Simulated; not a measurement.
# Timings for CH4Cl2SiTe: HF and r²SCAN

CH4Cl2SiTe (SMILES C[SiH](Cl)[Te]Cl) has 9 atoms, and is taken here as neutral and with spin multiplicity 1. A run at the r²SCAN-D4/def2-SVP level (114 basis functions) finished in 3.3 s, on 2 threads of an Intel Xeon Platinum 8259CL (Cascade Lake). Every run below took under ten seconds.

Neighbour distances include: Te–Cl 2.35 Å, Si–Te 2.52 Å, Si–Cl 2.02 Å, Si–C 1.89 Å. Single points, computed with an electronic-structure code. Each one ran with 2 threads of an Intel Xeon Platinum 8259CL (Cascade Lake).

| Method | Basis | Energy (hartree) | Wall time | Notes |
| --- | --- | --- | --- | --- |
| r²SCAN-D4 | def2-SVP (114 functions) | −1518.10552 | 3.3 s | no search from other starts; core potential |
| HF | STO-3G (63 functions) | −7781.76814 | 1.0 s |  |

No cost ratio is given, since the runs differ in settings.

The r²SCAN-D4/def2-SVP run was launched with `dft run input.yaml --threads 2 --pin off --max-ram 4350MiB --events-out events.jsonl --progress --plain --runs-dir runs`.

Each time is the wall time of a single run on a shared host, where other jobs can slow it. The times of the program are those of a development build of December 2026. Unless noted, its times include a search for a lower state from other starts. Results belong to these settings; their convergence is not shown here.
